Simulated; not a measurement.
# What PBE and PBE0 cost for Ge2O2

Ge2O2 has 4 atoms, and is taken here as neutral and with spin multiplicity 3, which need not be its ground state. A run at the PBE0-D4/def2-TZVP level (158 basis functions) took 5.0 s, on 4 threads of an Arm Neoverse V2.

Neighbour distances: Ge–O 1.90 Å. Single points, run with an electronic-structure code. Settings: def2-TZVP (158 functions); unrestricted; no search from other starts. Each run used 4 threads of an Arm Neoverse V2.

| Method | Energy (hartree) | Wall time | Notes |
| --- | --- | --- | --- |
| PBE-D4 | −4303.73544 | 2.1 s | started from an earlier run |
| r²SCAN-D4 | −4304.41004 | 4.5 s | started from an earlier run |
| PBE0-D4 | −4303.80940 | 5.0 s |  |

No ratio to PBE-D4 is drawn for r²SCAN-D4 or PBE0-D4, because of different settings or a start from an earlier run.

The PBE0-D4 run was launched with `dft run in.yaml --threads 4 --pin off --events-out ev --progress --plain --max-ram 3916MiB`.

Each time is the wall time of a single run on a shared host, where other jobs can slow it. The times of the program are those of a development build of December 2026. The results hold for the settings shown, and need not be converged.
